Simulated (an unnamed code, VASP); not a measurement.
# How long does r²SCAN take for LiW2FeO8?

The system is a periodic cell of composition LiW2FeO8. A run at the r²SCAN+U level (24 atoms, 3×3×5 k mesh) took 6.5 min in VASP, on one NVIDIA H100 GPU and 4 MPI ranks on an AMD EPYC 7R13 (Zen 3).

Cell: 24 atoms, space group C2/c, edges of 7.359, 7.359 and 4.902 Å, angles of 90.4°, 90.4° and 101.7°, 10.83 Å³ per atom. Single point with forces and stress, run with VASP 6.6.1. Settings: plane waves to 830 eV with PAW (Fe, Li_sv, O, W_sv); a 3×3×5 k mesh; no spin polarisation. r²SCAN+U (U = 3.1 eV on Fe) took 6.5 min on one NVIDIA H100 GPU and 4 MPI ranks on an AMD EPYC 7R13 (Zen 3). Result: no gap, pressure −2.1 GPa, largest force 1.229 eV/Å.

The forces show that the atoms are well away from equilibrium. The time of r²SCAN+U includes a first step with PBE, which took 3.2 min.

Another cell: 24 atoms, edges of 7.359, 7.359 and 4.902 Å, angles of 90.4°, 90.4° and 101.7°, 10.83 Å³ per atom. Single point with forces, stress, populations and field gradients, run with the unnamed code. Settings: plane waves to 420 eV with PAW; a 3×3×5 k mesh; spin-polarised; PBE. Result: gap 0.87 eV, pressure 4.0 GPa, largest force 0.499 eV/Å.

Each step of the r²SCAN+U run was launched with `mpirun -np 4 vasp_std > vasp.out`.

Each time is the wall time of a single run on a shared host, where other jobs can slow it. Other jobs may have used the GPU too. The unnamed code was a development build of December 2026. Gaps are read on the k mesh, which can miss the band edges. Some runs may not have reached the lowest state. Results belong to these settings; their convergence is not shown here.
